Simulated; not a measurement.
# Timings for C2H6BFOSi: HF and PBE0

C2H6BFOSi has 12 atoms, and is taken here as neutral and with spin multiplicity 1. A run at the PBE0-D4/def2-SVP level (118 basis functions) needed 6.0 s, on 1 thread of an Arm Neoverse V2. Every run below took under ten seconds.

Neighbour distances include: Si–F 1.63 Å, C–O 1.41 Å, C–C 1.54 Å, B–C 1.52 to 1.54 Å. No bond of normal length joins C2H4BO and SiH2F, which come within 2.44 Å. Single point with forces, run with an electronic-structure code. Settings: def2-SVP (118 functions). PBE0-D4 took 6.0 s on 1 thread of an Arm Neoverse V2. Result: energy −568.43591 hartree, dipole 2.31 D.

Another geometry was used too. Neighbour distances include: Si–F 1.62 Å, C–O 1.41 Å, C–C 1.55 Å, B–C 1.52 to 1.55 Å. No bond of normal length joins C2H4BO and SiH2F, which come within 2.61 Å. Single point with forces, run with an electronic-structure code. Settings: def2-SVP (118 functions). HF took 2.6 s on 1 thread of an Arm Neoverse V2. Result: energy −566.73816 hartree, dipole 2.90 D.

The PBE0-D4 run was launched with `dft run input.yaml --threads 1 --pin off --max-ram 2560MiB --backend cpu --events-out ev --progress --plain --runs-dir out`.

Times are wall-clock times, each measured once on a host shared with other jobs, which makes it rough. The times of the program are those of a development build of December 2026. Unless noted, its times include a search for a lower state from other starts. The results hold for the settings shown, and need not be converged.
